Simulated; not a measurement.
# Timings for B2H2Br2F2: BLYP, CCSD(T) and more

B2H2Br2F2 (SMILES F[BH-]1[Br+][BH-](F)[Br+]1) has 8 atoms, and is taken here as neutral and with spin multiplicity 1. A run at the CCSD(T)/def2-TZVPP level (248 basis functions) finished in 4.8 min, on 8 threads of an Arm Neoverse V1.

Neighbour distances: B–Br 2.15 Å, B–F 1.32 Å, B–H 1.19 Å. Single points, computed with an electronic-structure code. Each one ran with 8 threads of an Arm Neoverse V1.

| Method | Basis | Energy (hartree) | Correlation energy (hartree) | HOMO–LUMO gap (eV) | Dipole (D) | Wall time | Notes |
| --- | --- | --- | --- | --- | --- | --- | --- |
| BLYP-D4 | def2-TZVPP (248 functions) | −5399.18761 | – | 5.33 | – | 2.0 s |  |
| revPBE-D4 | def2-TZVPP (248 functions) | −5398.65865 | – | 5.38 | – | 1.7 s |  |
| B97M-V | def2-TZVPP (248 functions) | −5398.18711 | – | 6.00 | – | 7.5 s |  |
| r²SCAN-D4 | def2-TZVPP (248 functions) | −5399.02582 | – | 5.88 | 0.08 | 4.2 s | also forces |
| HSE06-D4 | def2-TZVPP (248 functions) | −5398.31374 | – | 6.77 | – | 3.1 s |  |
| PBE0-D4 | def2-TZVPP (248 functions) | −5398.31648 | – | 7.55 | – | 2.7 s |  |
| ωB97X-V | def2-TZVPP (248 functions) | −5398.61367 | – | 12.06 | – | 7.0 s |  |
| B2PLYP | def2-TZVPP (248 functions) | −5398.24186 | – | – | – | 5.5 s | 22 frozen orbitals |
| MP2 | def2-QZVPP (466 functions) | −5396.57868 | −1.97520 | – | – | 23 s | 22 frozen orbitals |
| RPA@PBE | def2-TZVPP (248 functions) | −5396.34614 | −1.93420 | – | – | 4.9 s | 22 frozen orbitals |
| CCSD(T) | def2-TZVPP (248 functions) | −5395.83259 | −1.33877 | – | – | 4.8 min | 22 frozen orbitals |

On like hardware and at like settings, B2PLYP/def2-TZVPP took about 2.8 times as long as BLYP-D4/def2-TZVPP, RPA@PBE/def2-TZVPP about 2.5 times and CCSD(T)/def2-TZVPP about 150 times. No ratio to BLYP-D4/def2-TZVPP is drawn for r²SCAN-D4/def2-TZVPP or MP2/def2-QZVPP, since the runs differ in settings.

The CCSD(T)/def2-TZVPP run was launched with `dft run in.yaml --threads 8 --pin off --events-out ev --progress --plain --max-ram 18278MiB`.

Each time is the wall time of a single run on a shared host, where other jobs can slow it. The times of the program are those of a development build of December 2026. Unless noted, its times include a search for a lower state from other starts. The results hold for the settings shown, and need not be converged.
